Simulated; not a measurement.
# C2H6GeS2: results and run times by method

C2H6GeS2 (SMILES C[S][Ge][S]C) has 11 atoms, and is taken here as neutral and with spin multiplicity 1. A run at the CCSD(T)/def2-TZVPP level (278 basis functions) needed 13 s, on one NVIDIA H100 GPU and 2 threads of an AMD EPYC 7R13 (Zen 3). Every run below took under a minute.

Neighbour distances: Ge–S 2.22 Å, C–S 1.81 Å, C–H 1.09 Å. Single points, run with an electronic-structure code. Each run used one NVIDIA H100 GPU and 2 threads of an AMD EPYC 7R13 (Zen 3).

| Method | Basis | Energy (hartree) | Correlation energy (hartree) | HOMO–LUMO gap (eV) | Dipole (D) | Wall time | Notes |
| --- | --- | --- | --- | --- | --- | --- | --- |
| BLYP-D4 | def2-TZVPP (278 functions) | −2953.35643 | – | 3.13 | – | 7.5 s |  |
| revPBE-D4 | def2-TZVPP (278 functions) | −2953.02832 | – | 3.21 | – | 6.5 s |  |
| B97M-V | def2-TZVPP (278 functions) | −2952.72924 | – | 3.61 | – | 4.6 s |  |
| r²SCAN-D4 | def2-TZVPP (278 functions) | −2953.21105 | – | 3.46 | 1.78 | 8.0 s | also forces |
| BHLYP-D4 | def2-TZVPP (278 functions) | −2953.25605 | – | 6.65 | – | 5.5 s |  |
| HSE06-D4 | def2-TZVPP (278 functions) | −2952.67405 | – | 4.19 | – | 7.0 s |  |
| PBE0-D4 | def2-TZVPP (278 functions) | −2952.69345 | – | 4.94 | – | 5.5 s |  |
| B2PLYP | def2-TZVPP (278 functions) | −2952.62051 | – | – | – | 11 s | 21 frozen orbitals |
| MP2 | def2-QZVPP (523 functions) | −2951.08462 | −1.25869 | – | – | 9.5 s | 21 frozen orbitals |
| RPA@PBE | def2-TZVPP (278 functions) | −2951.23277 | −1.55086 | – | – | 7.5 s | 21 frozen orbitals |
| CCSD(T) | def2-TZVPP (278 functions) | −2950.79428 | −1.03618 | – | – | 13 s | 21 frozen orbitals |

No ratio to BLYP-D4/def2-TZVPP is drawn for the higher levels, because of different settings or a GPU on a shared host.

The CCSD(T)/def2-TZVPP run was launched with `dft run in.yaml --threads 2 --pin off --events-out ev --progress --plain --max-ram 32768MiB --backend cuda --devices 0, --max-vram 18GiB`.

Times are wall-clock times, each measured once on a host shared with other jobs, which makes it rough. Other jobs may have used the GPU too. The times of the program are those of a development build of December 2026. Unless noted, its times include a search for a lower state from other starts. The results hold for the settings shown, and need not be converged.
